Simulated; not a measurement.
# What BLYP and CCSD(T) cost for CH6BInSi

CH6BInSi has 10 atoms, and is taken here as neutral and with spin multiplicity 1. A run at the CCSD(T)/def2-TZVPP level (238 basis functions) took 2.0 min, on 4 threads of an Arm Neoverse V2. Every run below took under five minutes.

Neighbour distances include: In–Si 2.85 Å, In–C 2.23 Å, Si–C 1.89 Å, B–Si 1.95 Å. Single points, run with an electronic-structure code. Settings: core potential. Hardware for each run: 4 threads of an Arm Neoverse V2.

| Method | Basis | Energy (hartree) | Correlation energy (hartree) | HOMO–LUMO gap (eV) | Dipole (D) | Wall time | Notes |
| --- | --- | --- | --- | --- | --- | --- | --- |
| BLYP-D4 | def2-TZVPP (238 functions) | −546.06056 | – | 3.36 | – | 2.6 s |  |
| revPBE-D4 | def2-TZVPP (238 functions) | −546.13204 | – | 3.42 | – | 2.1 s |  |
| B97M-V | def2-TZVPP (238 functions) | −546.08929 | – | 3.79 | – | 10 s |  |
| r²SCAN-D4 | def2-TZVPP (238 functions) | −546.14204 | – | 3.80 | 1.22 | 5.5 s | also forces |
| BHLYP-D4 | def2-TZVPP (238 functions) | −546.02305 | – | 6.85 | – | 3.3 s |  |
| HSE06-D4 | def2-TZVPP (238 functions) | −545.92106 | – | 4.45 | – | 3.4 s |  |
| PBE0-D4 | def2-TZVPP (238 functions) | −545.93430 | – | 5.20 | – | 2.8 s |  |
| B2PLYP | def2-TZVPP (238 functions) | −545.72882 | – | – | – | 6.0 s | 11 frozen orbitals |
| MP2 | def2-QZVPP (446 functions) | −545.04258 | −0.90833 | – | – | 18 s | 11 frozen orbitals |
| RPA@PBE | def2-TZVPP (238 functions) | −545.20913 | −1.14685 | – | – | 5.5 s | 11 frozen orbitals |
| CCSD(T) | def2-TZVPP (238 functions) | −544.87985 | −0.75886 | – | – | 2.0 min | 11 frozen orbitals |

With matching settings and hardware, B2PLYP/def2-TZVPP took about 2.3 times as long as BLYP-D4/def2-TZVPP, RPA@PBE/def2-TZVPP about 2.1 times and CCSD(T)/def2-TZVPP about 45 times. No ratio to BLYP-D4/def2-TZVPP is drawn for r²SCAN-D4/def2-TZVPP or MP2/def2-QZVPP, since the runs differ in settings.

The CCSD(T)/def2-TZVPP run was launched with `dft run in.yaml --threads 4 --pin off --events-out ev --progress --plain --max-ram 10444MiB`.

Times are wall-clock times, each measured once on a host shared with other jobs, which makes it rough. The program was a development build of December 2026, and later builds may differ in speed. Unless noted, its times include a search for a lower state from other starts. Results belong to these settings; their convergence is not shown here.
